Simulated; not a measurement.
# CaMg3Se4: results and run times by method

The system is a crystal of composition CaMg3Se4. A run at the r²SCAN level (8 atoms, 4×4×4 k mesh) needed 4.0 s, on 2 threads of an Intel Xeon 6975P-C (Granite Rapids).

Cell: 8 atoms, space group Pm-3m, edges of 5.612 Å, angles of 90°, 22.09 Å³ per atom. Single points with forces and stress, run with an electronic-structure code. Settings: a 4×4×4 k mesh; no spin polarisation. Hardware for each run: 2 threads of an Intel Xeon 6975P-C (Granite Rapids).

| Method | Basis | Gap (eV) | Pressure (GPa) | Wall time | Notes |
| --- | --- | --- | --- | --- | --- |
| PBE | PAW, 420 eV | 1.51 | 1.0 | 2.3 s | also bands on a path |
| r²SCAN | PAW, 500 eV | 2.17 | 0.0 | 4.0 s |  |

No ratio is drawn from the two times, since the runs differ in settings.

The r²SCAN run was launched with `dft run input.yaml --threads 2 --pin off --max-ram 3686MiB --backend cpu --events-out ev --progress --plain --runs-dir out`.

Each time is the wall time of a single run on a host shared with other jobs, which makes it rough. The times of the program are those of a development build of December 2026. Gaps are read on the k mesh, which can miss the band edges. Results belong to these settings; their convergence is not shown here.
